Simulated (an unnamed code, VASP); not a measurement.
How long does r²SCAN take for YRh2Tl2?

The system is a crystal of composition YRh2Tl2. A relaxation of cell and atoms at the r²SCAN level (5 atoms, 7×7×7 k mesh) needed 79 min in VASP, with 1 MPI rank on an Intel Xeon (Emerald Rapids).

Starting cell: 5 atoms, space group I4/mmm, edges of 4.511, 4.511 and 6.472 Å, angles of 69.6°, 69.6° and 90°, 22.92 Å³ per atom. Relaxation of cell and atoms, computed with VASP 6.6.1. Settings: plane waves to 550 eV with PAW (Rh_pv, Tl_d, Y_sv); a 7×7×7 k mesh; no spin polarisation. r²SCAN took 79 min with 1 MPI rank on an Intel Xeon (Emerald Rapids). Result: relaxed volume 21.91 Å³/atom, no gap.

The time of r²SCAN includes a first relaxation with PBE, which took 19 min.

Another cell: 5 atoms, space group I4/mmm, edges of 4.449, 4.449 and 6.383 Å, angles of 69.6°, 69.6° and 90°, 21.99 Å³ per atom. Single point with forces, stress, bands on a path, DOS, Bader charges, populations and fields on a grid, run with the unnamed code. Settings: plane waves to 420 eV with PAW; a 6×6×6 k mesh; noncollinear spin; started from an earlier run. PBE result: no gap, pressure 1.9 GPa, largest force 0.851 eV/Å.

The forces show that the atoms are well away from equilibrium.

Each step of the r²SCAN run was launched with:
    mpirun -np 1 vasp_std > vasp.out

Each time is the wall time of a single run on a host shared with other jobs, which makes it rough. The unnamed code was a development build of December 2026. Some runs may not have reached the lowest state. The results hold for the settings shown, and need not be converged.
